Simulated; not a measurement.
# The cost of calculations on C2H10B2NP

C2H10B2NP (SMILES BN(BP)CC) has 16 atoms, and is taken here as neutral and with spin multiplicity 1. A run at the CCSD(T)/def2-SVP level (138 basis functions) took 20 s, on 4 threads of an Arm Neoverse V1. Every run below took under a minute.

Neighbour distances include: B–P 1.91 Å, C–N 1.48 Å, C–C 1.52 Å, B–N 1.43 Å. Single points, run with an electronic-structure code. Each run used 4 threads of an Arm Neoverse V1.

| Method | Basis | Energy (hartree) | Correlation energy (hartree) | Wall time | Notes |
| --- | --- | --- | --- | --- | --- |
| MP2 | def2-TZVPP (337 functions) | −527.16588 | −0.92090 | 8.1 s | 10 frozen orbitals |
| CCSD(T) | def2-SVP (138 functions) | −526.78103 | −0.85450 | 20 s | 10 frozen orbitals |

No cost ratio is given, since the runs differ in settings.

Another geometry was used too. Neighbour distances include: B–P 1.90 Å, C–N 1.46 Å, C–C 1.53 Å, B–N 1.41 Å. Single point, computed with an electronic-structure code. Settings: def2-SVP (138 functions); no search from other starts. r²SCAN-D4 took 1.8 s on 4 threads of an Arm Neoverse V1. Result: energy −527.68724 hartree.

The CCSD(T)/def2-SVP run was launched with `dft run input.yaml --threads 4 --pin off --max-ram 7830MiB --events-out events.jsonl --progress --plain --runs-dir runs`.

Each time is the wall time of a single run on a shared host, where other jobs can slow it. The program was a development build of December 2026, and later builds may differ in speed. Unless noted, its times include a search for a lower state from other starts. The results hold for the settings shown, and need not be converged.
